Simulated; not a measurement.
C3H4F4: results and run times by method

C3H4F4 (SMILES FCC(F)C(F)F) has 11 atoms, and is taken here as neutral and with spin multiplicity 1. A run at the CCSD(T)/def2-TZVPP level (273 basis functions) finished in 9.8 min, on 4 threads of an Arm Neoverse V2. Every run below took under ten minutes.

Neighbour distances: C–F 1.35 to 1.38 Å, C–C 1.51 to 1.52 Å, C–H 1.09 Å. Single points, computed with an electronic-structure code. Each one ran with 4 threads of an Arm Neoverse V2.

Method        Basis                       Energy (hartree)  Correlation energy (hartree)  HOMO–LUMO gap (eV)  Dipole (D)  Wall time  Notes
BLYP-D4       def2-TZVPP (273 functions)  −516.24181        –                             8.06                –           2.5 s
revPBE-D4     def2-TZVPP (273 functions)  −516.16043        –                             8.06                –           2.6 s
B97M-V        def2-TZVPP (273 functions)  −516.16802        –                             8.95                –           12 s
r²SCAN-D4     def2-TZVPP (273 functions)  −516.08170        –                             8.84                1.22        6.5 s      also forces
CAM-B3LYP-D4  def2-TZVPP (273 functions)  −516.17091        –                             13.37               –           4.5 s
HSE06-D4      def2-TZVPP (273 functions)  −515.77686        –                             10.11               –           4.2 s
PBE0-D4       def2-TZVPP (273 functions)  −515.79972        –                             10.90               –           3.8 s
B2PLYP        def2-TZVPP (273 functions)  −515.99597        –                             –                   –           8.0 s      7 frozen orbitals
MP2           def2-QZVPP (519 functions)  −515.53998        −1.61612                      –                   –           37 s       7 frozen orbitals
RPA@PBE       def2-TZVPP (273 functions)  −516.09691        −2.28013                      –                   –           8.5 s      7 frozen orbitals
CCSD(T)       def2-TZVPP (273 functions)  −515.46310        −1.56144                      –                   –           9.8 min    7 frozen orbitals

At the same numerical settings on the same kind of machine, B2PLYP/def2-TZVPP took about 3.3 times as long as BLYP-D4/def2-TZVPP, RPA@PBE/def2-TZVPP about 3.5 times and CCSD(T)/def2-TZVPP about 240 times. No ratio to BLYP-D4/def2-TZVPP is drawn for r²SCAN-D4/def2-TZVPP or MP2/def2-QZVPP, since the runs differ in settings.

The CCSD(T)/def2-TZVPP run was launched with:
    dft run in.yaml --threads 4 --pin off --events-out ev --progress --plain --max-ram 11315MiB

Times are wall-clock times, each measured once on a shared host, where other jobs can slow it. The program was a development build of December 2026, and later builds may differ in speed. Unless noted, its times include a search for a lower state from other starts. Results belong to these settings; their convergence is not shown here.
